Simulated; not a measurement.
# Mg5Se at 2 levels of theory: results, times and hardware

The system is a crystal of composition Mg5Se. A run at the r²SCAN level (6 atoms, 12×12×4 k mesh) finished in 71 s, on 1 thread of an Arm Neoverse V1. Every run below took under five minutes.

Cell: 6 atoms, space group P-6m2, edges of 3.562, 3.562 and 13.268 Å, angles of 90°, 90° and 120°, 24.30 Å³ per atom. Single points with forces and stress, computed with an electronic-structure code. Settings: a 12×12×4 k mesh; no spin polarisation. Each run used 1 thread of an Arm Neoverse V1.
- PBE (plane waves to 420 eV with PAW; also bands on a path, DOS, Bader charges and populations): 2.9 min; no gap, pressure 0.0 GPa, largest force 0.001 eV/Å
- r²SCAN (plane waves to 500 eV with PAW): 71 s; no gap, pressure −0.8 GPa, largest force 0.143 eV/Å

No ratio is drawn from the two times, since the runs differ in settings.

The r²SCAN run was launched with `dft run input.yaml --threads 1 --pin off --max-ram 2560MiB --backend cpu --events-out ev --progress --plain --runs-dir out`.

Each time is the wall time of a single run on a shared host, where other jobs can slow it. The times of the program are those of a development build of December 2026. Results belong to these settings; their convergence is not shown here.
